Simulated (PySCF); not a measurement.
# C4H7N: results and run times by method

C4H7N (SMILES NC12CC1C2) has 12 atoms, and is taken here as neutral and with spin multiplicity 1. A run at the MP2/def2-TZVP level (197 basis functions) finished in 7.1 min in PySCF, on 1 thread of an Intel Xeon at 2.7 GHz.

Neighbour distances: C–N 1.42 Å, C–C 1.49 to 1.50 Å, N–H 1.01 Å, C–H 1.07 to 1.09 Å. Single points, computed with PySCF 2.14.0. Each one ran with 1 thread of an Intel Xeon at 2.7 GHz.

| Method | Basis | Energy (hartree) | Correlation energy (hartree) | HOMO–LUMO gap (eV) | Dipole (D) | Wall time | Notes |
| --- | --- | --- | --- | --- | --- | --- | --- |
| SVWN5 | def2-SVP (105 functions) | −209.24752 | – | 5.36 | 1.44 | 34 s | also forces |
| HF | def2-SVP (105 functions) | −209.74091 | – | 13.55 | 1.28 | 21 s | also forces |
| B3LYP | 6-31G* (89 functions) | −211.28765 | – | 7.48 | 1.32 | 47 s | Cartesian functions; also forces |
| PBE0 | def2-SVP (105 functions) | −210.89871 | – | 7.60 | 1.34 | 68 s | also forces |
| MP2 | def2-TZVP (197 functions) | −210.82671 | −0.85700 | – | – | 7.1 min | 5 frozen orbitals; also forces |
| CCSD(T) | 3-21G (59 functions) | −209.21627 | −0.51882 | – | – | 8.4 s | 5 frozen orbitals |

On like hardware and at like settings, PBE0/def2-SVP took about 2.0 times as long as SVWN5/def2-SVP. No ratio to SVWN5/def2-SVP is drawn for B3LYP/6-31G*, MP2/def2-TZVP or CCSD(T)/3-21G, since the runs differ in settings.

The MP2/def2-TZVP run was launched with `OMP_NUM_THREADS=1 python input.py`.

Each time is the wall time of a single run on a shared host, where other jobs can slow it. The results hold for the settings shown, and need not be converged.
